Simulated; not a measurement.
# The cost of calculations on C3H7BGeO3

C3H7BGeO3 (SMILES B[C]1([GeH3])COC(=O)O1) has 15 atoms, and is taken here as neutral and with spin multiplicity 1. A run at the CCSD(T)/def2-SVP level (165 basis functions) took 3.8 min, on 2 threads of an Intel Xeon at 2.5 GHz (Skylake/Cascade Lake).

Neighbour distances include: Ge–C 2.11 Å, C–O 1.19 to 1.43 Å, C–C 1.53 Å, B–C 1.51 Å. Single points, computed with an electronic-structure code. Hardware for each run: 2 threads of an Intel Xeon at 2.5 GHz (Skylake/Cascade Lake).

| Method | Basis | Energy (hartree) | Correlation energy (hartree) | Wall time | Notes |
| --- | --- | --- | --- | --- | --- |
| MP2 | def2-TZVPP (363 functions) | −2443.97455 | −1.53488 | 58 s | 16 frozen orbitals |
| CCSD(T) | def2-SVP (165 functions) | −2443.08512 | −1.34213 | 3.8 min | 16 frozen orbitals |

No ratio is drawn from the two times, since the runs differ in settings.

Another geometry was used too. Neighbour distances include: Ge–C 2.06 Å, C–O 1.19 to 1.43 Å, C–C 1.53 Å, B–C 1.53 Å. Single point, run with an electronic-structure code. Settings: def2-SVP (165 functions); no search from other starts. r²SCAN-D4 took 9.0 s on 2 threads of an Intel Xeon at 2.5 GHz (Skylake/Cascade Lake). Result: energy −2445.28899 hartree, HOMO–LUMO gap 4.37 eV.

The CCSD(T)/def2-SVP run was launched with `dft run input.yaml --threads 2 --pin off --max-ram 5220MiB --events-out events.jsonl --progress --plain --runs-dir runs`.

Each time is the wall time of a single run on a host shared with other jobs, which makes it rough. The times of the program are those of a development build of December 2026. Unless noted, its times include a search for a lower state from other starts. Results belong to these settings; their convergence is not shown here.
